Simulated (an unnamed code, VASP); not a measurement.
# The cost of calculations on TiTa3

The system is a crystal of composition TiTa3. A run at the r²SCAN level (4 atoms, 12×12×12 k mesh) needed 16 min in VASP, with 1 MPI rank on an Intel Xeon (Emerald Rapids).

Cell: 4 atoms, space group Fm-3m, edges of 4.668 Å, angles of 60°, 17.98 Å³ per atom. Single points with populations, run with VASP 6.6.1. Settings: a 12×12×12 k mesh; spin-polarised.

| Method | Basis | Gap (eV) | Pressure (GPa) | Wall time | Hardware |
| --- | --- | --- | --- | --- | --- |
| PBE | PAW (Ta_pv, Ti_sv), 520 eV | none | 0.0 | 8.9 min | 1 MPI rank, AMD EPYC (Zen 5) |
| r²SCAN | PAW (Ta_pv, Ti_sv), 550 eV | none | −1.3 | 16 min | 1 MPI rank, Intel Xeon (Emerald Rapids) |

No ratio is drawn from the two times, since the runs differ in hardware and settings. The time of r²SCAN includes a first step with PBE, which took 3.0 min.

Starting cell: 4 atoms, space group Fm-3m, edges of 4.613 Å, angles of 60°, 17.36 Å³ per atom. Relaxation of cell and atoms, computed with the unnamed code. Settings: plane waves to 500 eV with PAW; a 12×12×12 k mesh; no spin polarisation; r²SCAN. Result: relaxed volume 17.78 Å³/atom, no gap.

Each step of the r²SCAN (VASP) run was launched with `mpirun -np 1 vasp_std > vasp.out`.

Each time is the wall time of a single run on a shared host, where other jobs can slow it. The results hold for the settings shown, and need not be converged.
